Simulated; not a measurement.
What PBE and CCSD(T) cost for CHOSi2

CHOSi2 has 5 atoms, and is taken here as neutral and with spin multiplicity 2. A run at the CCSD(T)/def2-TZVPP level (160 basis functions) took 30 s, on 2 threads of an Intel Xeon 6975P-C (Granite Rapids). Every run below took under a minute.

Neighbour distances include: Si–Si 2.42 Å, Si–O 1.71 Å, Si–C 1.81 to 2.07 Å, C–O 1.39 Å. Single points, computed with an electronic-structure code. Settings: def2-TZVPP (160 functions); unrestricted. Hardware for each run: 2 threads of an Intel Xeon 6975P-C (Granite Rapids).

Method     Energy (hartree)  Correlation energy (hartree)  Wall time  Notes
PBE-D4     −692.48645        –                             1.9 s
r²SCAN-D4  −692.78043        –                             3.3 s
B3LYP-D4   −692.93417        –                             2.4 s
PBE0-D4    −692.52604        –                             2.5 s
ωB97M-V    −692.82210        –                             7.5 s
CCSD(T)    −691.77822        −0.63805                      30 s       12 frozen orbitals

No ratio to PBE-D4 is drawn for the higher levels, because of different settings or searches for a lower state. ⟨S²⟩ of the unrestricted determinant reaches 1.00, against 0.75 for a pure spin state.

The CCSD(T) run was launched with:
    dft run in.yaml --threads 2 --pin off --events-out ev --progress --plain --max-ram 4352MiB

Each time is the wall time of a single run on a shared host, where other jobs can slow it. The times of the program are those of a development build of December 2026. Unless noted, its times include a search for a lower state from other starts. The results hold for the settings shown, and need not be converged.
